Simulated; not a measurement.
# NaB64N64 at 3 levels of theory: results, times and hardware

The system is a supercell of composition NaB64N64. A run at the HSE06 level (129 atoms, 1×1×1 shifted k mesh) finished in 88 s, on one NVIDIA H100 GPU and 4 threads of an AMD EPYC 7R13 (Zen 3), building on an earlier run. Every run below took under five minutes.

Cell: 129 atoms, edges of 9.953, 9.953 and 12.991 Å, angles of 90°, 90° and 120°, 8.64 Å³ per atom. Single points with forces, computed with an electronic-structure code. Settings: spin-polarised; total moment held. Hardware for each run: one NVIDIA H100 GPU and 4 threads of an AMD EPYC 7R13 (Zen 3).

| Method | Basis | k mesh | Gap (eV) | Largest force (eV/Å) | Net moment (μB) | Wall time | Notes |
| --- | --- | --- | --- | --- | --- | --- | --- |
| PBE | PAW (an earlier set), 420 eV | 2×2×2 shifted | none | 0.101 | 1.00 | 48 s | started from an earlier run; also populations, field gradients and analysis of states |
| r²SCAN | PAW (an earlier set), 500 eV | 1×1×1 shifted | 0.12 | 0.062 | 1.00 | 8.0 s |  |
| HSE06 | PAW (an earlier set), 420 eV | 1×1×1 shifted | 0.29 | 0.080 | 1.00 | 88 s | started from an earlier run; also populations, field gradients and analysis of states |

No ratio to PBE is drawn for r²SCAN or HSE06, since the runs differ in settings. At one k point in this cell, the results of HSE06 may be off.

Each time is the wall time of a single run on a host shared with other jobs, which makes it rough. Other jobs may have used the GPU too. The program was a development build of December 2026, and later builds may differ in speed. With spin, its times can include a search for a lower state. Gaps lie between the cell's highest filled and lowest empty level on the k mesh. The 1×1×1 mesh is coarse, and a denser one would cost more. The results hold for the settings shown, and need not be converged.
